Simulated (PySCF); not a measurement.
# The cost of calculations on C8H13P

C8H13P (SMILES C#CCP(C)C1CCC1) has 22 atoms, and is taken here as neutral and with spin multiplicity 1. An NMR calculation at the PBE0/pcSseg-1 level (225 basis functions) took 42 s in PySCF, on 1 thread of an Intel Xeon Platinum 8559C (Emerald Rapids). Every run below took under a minute.

Neighbour distances: C–P 1.85 to 1.88 Å, C–C 1.21 to 1.55 Å, C–H 1.07 to 1.10 Å. NMR calculations, computed with PySCF 2.14.0 (with in-house routines). Settings: pcSseg-1 (225 functions); density fitting. Each one ran with 1 thread of an Intel Xeon Platinum 8559C (Emerald Rapids).
- KT2: 56 s; mean C shielding 144.6 ppm, mean H shielding 29.38 ppm, HOMO–LUMO gap 5.27 eV
- PBE0 (continuum solvent, methanol): 42 s; mean C shielding 146.1 ppm, mean H shielding 29.44 ppm, HOMO–LUMO gap 7.42 eV

No ratio is drawn from the two times, since the runs differ in settings.

Times are wall-clock times, each measured once on a host shared with other jobs, which makes it rough. The results hold for the settings shown, and need not be converged.
